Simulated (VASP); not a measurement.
How long does r²SCAN take for CmSb?

The system is a crystal of composition CmSb. A run at the r²SCAN level (2 atoms, 10×10×10 k mesh) finished in 21 min in VASP, with 1 MPI rank on an Intel Xeon.

Cell: 2 atoms, space group P-6m2, edges of 4.350, 4.350 and 3.957 Å, angles of 90°, 90° and 120°, 32.42 Å³ per atom. Single point with forces, stress and populations, run with VASP 6.6.1. Settings: plane waves to 500 eV with PAW (Cm, Sb); a 10×10×10 k mesh; spin-polarised. PBE took 4.6 min with 1 MPI rank on an Intel Xeon. Result: no gap, pressure −0.1 GPa, net moment 7.02 μB.

Another cell: 2 atoms, space group P-6m2, edges of 4.381, 4.381 and 3.978 Å, angles of 90°, 90° and 120°, 33.07 Å³ per atom. Single point with forces, stress and populations, computed with VASP 6.6.1. Settings: plane waves to 800 eV with PAW (Cm, Sb); a 10×10×10 k mesh; spin-polarised. r²SCAN took 21 min with 1 MPI rank on an Intel Xeon. Result: no gap, pressure −1.4 GPa, net moment 7.02 μB.

The time of r²SCAN includes a first step with PBE, which took 10 min.

Each step of the r²SCAN run was launched with:
    mpirun -np 1 vasp_std > vasp.out

Times are wall-clock times, each measured once on a shared host, where other jobs can slow it. Some runs may not have reached the lowest state. The results hold for the settings shown, and need not be converged.
